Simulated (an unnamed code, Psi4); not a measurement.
# CH6BNO2 at 2 levels of theory: results, times and hardware

CH6BNO2 has 11 atoms, and is taken here with a charge of +1 and with spin multiplicity 2. A run at the PBE0/def2-SVPD level (154 basis functions) took 23 s in Psi4, on 1 thread of an Intel Xeon 6975P-C (Granite Rapids).

Neighbour distances include: C–O 1.42 Å, B–O 1.36 Å, C–N 1.43 Å, B–N 1.42 Å. Single point, run with Psi4 1.11. Settings: def2-SVPD (154 functions); unrestricted; density fitting. PBE0 took 23 s on 1 thread of an Intel Xeon 6975P-C (Granite Rapids). Result: energy −271.00318 hartree.

Another geometry was used too. Neighbour distances include: C–O 1.44 Å, B–O 1.35 Å, C–N 1.47 Å, B–N 1.41 Å. Single point, run with the unnamed code. Settings: STO-3G (31 functions); unrestricted; HF. Result: energy −266.54133 hartree.

The PBE0/def2-SVPD run was launched with `python ch6bno2.py`.

Each time is the wall time of a single run on a host shared with other jobs, which makes it rough. Results belong to these settings; their convergence is not shown here.
